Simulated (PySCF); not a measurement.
# C2H4I at 6 levels of theory: results, times and hardware

C2H4I (SMILES C[CH]I) has 7 atoms, and is taken here as neutral and with spin multiplicity 2. A run at the PBE0-D3(BJ)/def2-TZVP level (136 basis functions) needed 11 s in PySCF, on 1 thread of an Arm Neoverse N1.

Neighbour distances: C–I 2.07 Å, C–C 1.48 Å, C–H 1.09 to 1.11 Å. Single points, computed with PySCF 2.14.0 (with in-house routines). Settings: def2-TZVP (136 functions); unrestricted; density fitting; core potential. Hardware for each run: 1 thread of an Arm Neoverse N1.
- OPBE: 16 s; energy −376.68427 hartree, dipole 1.35 D
- PBE-D3(BJ): 15 s; energy −376.17826 hartree, dipole 1.29 D
- M06-L: 31 s; energy −376.45554 hartree, dipole 1.20 D
- B97-2: 11 s; energy −376.57607 hartree, dipole 1.38 D
- BHandHLYP: 12 s; energy −376.19699 hartree, dipole 1.47 D
- PBE0-D3(BJ): 11 s; energy −376.21623 hartree, dipole 1.43 D

On like hardware and at like settings, PBE0-D3(BJ) took about 0.71 times as long as PBE-D3(BJ). A ratio under one can come from fewer iterations or a quieter host. No ratio to PBE-D3(BJ) is drawn for M06-L, since the runs differ in settings.

Times are wall-clock times, each measured once on a shared host, where other jobs can slow it. The results hold for the settings shown, and need not be converged.
